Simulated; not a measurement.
# How long does r²SCAN take for CBFGa?

CBFGa (SMILES B#[C][Ga+][F]) has 4 atoms, and is taken here with a charge of +1 and with spin multiplicity 1. A run at the r²SCAN-D4/def2-SVP level (74 basis functions) took 3.6 s, on 1 thread of an Arm Neoverse N1.

Neighbour distances: Ga–F 1.72 Å, Ga–C 1.95 Å, B–C 1.31 Å. Single points, computed with an electronic-structure code. Each run used 1 thread of an Arm Neoverse N1.

| Method | Basis | Energy (hartree) | HOMO–LUMO gap (eV) | Wall time | Notes |
| --- | --- | --- | --- | --- | --- |
| r²SCAN-D4 | def2-SVP (74 functions) | −2086.66060 | 0.36 | 3.6 s | no search from other starts |
| HF | STO-3G (33 functions) | −2060.22405 | – | 0.57 s |  |

No cost ratio is given, since the runs differ in settings.

The r²SCAN-D4/def2-SVP run was launched with `dft run input.yaml --threads 1 --pin off --max-ram 2610MiB --events-out events.jsonl --progress --plain --runs-dir runs`.

Times are wall-clock times, each measured once on a shared host, where other jobs can slow it. The times of the program are those of a development build of December 2026. Unless noted, its times include a search for a lower state from other starts. The results hold for the settings shown, and need not be converged.
